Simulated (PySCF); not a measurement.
# C8H18N2Si at 2 levels of theory: results, times and hardware

C8H18N2Si (SMILES C=C[Si](C=C)(N(C)C)N(C)C) has 29 atoms, and is taken here as neutral and with spin multiplicity 1. An NMR calculation at the PBE0/pcSseg-1 level (284 basis functions) took 55 s in PySCF, on 2 threads of an AMD EPYC 9B14. Every run below took under a minute.

Neighbour distances include: Si–N 1.74 Å, Si–C 1.87 to 1.88 Å, C–N 1.44 Å, C–C 1.34 Å. NMR calculations, run with PySCF 2.14.0 (with in-house routines). Settings: pcSseg-1 (284 functions); density fitting. Each run used 2 threads of an AMD EPYC 9B14.

| Method | Mean C shielding (ppm) | Mean H shielding (ppm) | HOMO–LUMO gap (eV) | Wall time | Notes |
| --- | --- | --- | --- | --- | --- |
| PBE0 | 93.1 | 27.52 | 5.46 | 55 s | also field gradients and fields on a grid |
| ωB97X-D | 93.0 | 27.65 | 9.12 | 56 s |  |

No cost ratio is given, since the runs differ in settings.

Each time is the wall time of a single run on a shared host, where other jobs can slow it. Results belong to these settings; their convergence is not shown here.
